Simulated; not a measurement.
AlSnH4F at 2 levels of theory: results, times and hardware

AlSnH4F (SMILES [F][AlH2-][SnH2+]) has 7 atoms, and is taken here as neutral and with spin multiplicity 1. A run at the r²SCAN-D4/def2-SVP level (78 basis functions) needed 3.6 s, on 1 thread of an Intel Xeon at 2.5 GHz (Skylake/Cascade Lake). Every run below took under ten seconds.

Neighbour distances: Al–Sn 2.88 Å, Al–F 1.65 Å, Sn–H 1.80 to 1.82 Å, Al–H 1.55 Å. Single points, run with an electronic-structure code. Hardware for each run: 1 thread of an Intel Xeon at 2.5 GHz (Skylake/Cascade Lake).

Method     Basis                    Energy (hartree)  Wall time  Notes
r²SCAN-D4  def2-SVP (78 functions)  −558.83642        3.6 s      no search from other starts; core potential
HF         STO-3G (45 functions)    −6302.63372       1.2 s

No cost ratio is given, since the runs differ in settings.

The r²SCAN-D4/def2-SVP run was launched with:
    dft run input.yaml --threads 1 --pin off --max-ram 2610MiB --events-out events.jsonl --progress --plain --runs-dir runs

Each time is the wall time of a single run on a host shared with other jobs, which makes it rough. The times of the program are those of a development build of December 2026. Unless noted, its times include a search for a lower state from other starts. The results hold for the settings shown, and need not be converged.
